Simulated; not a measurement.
# How long does r²SCAN take for CH5FGaGe?

CH5FGaGe has 9 atoms, and is taken here with a charge of +1 and with spin multiplicity 1. A run at the r²SCAN-D4/def2-SVP level (117 basis functions) finished in 4.2 s, on 2 threads of an AMD EPYC 7R43 (Zen 3).

Neighbour distances: Ge–F 1.80 Å, Ge–C 2.12 Å, C–H 1.09 to 1.10 Å. No bond of normal length joins CH3FGe, Ga, H and H, which come within 0.83 Å. Single points, run with an electronic-structure code. Hardware for each run: 2 threads of an AMD EPYC 7R43 (Zen 3).
- r²SCAN-D4 (def2-SVP, 117 functions; no search from other starts): 4.2 s; energy −4141.84051 hartree, HOMO–LUMO gap 2.64 eV
- HF (STO-3G, 51 functions): 6.6 s; energy −4090.65565 hartree

No ratio is drawn from the two times, since the runs differ in settings.

The r²SCAN-D4/def2-SVP run was launched with `dft run input.yaml --threads 2 --pin off --max-ram 4350MiB --events-out events.jsonl --progress --plain --runs-dir runs`.

Each time is the wall time of a single run on a host shared with other jobs, which makes it rough. The program was a development build of December 2026, and later builds may differ in speed. Unless noted, its times include a search for a lower state from other starts. The results hold for the settings shown, and need not be converged.
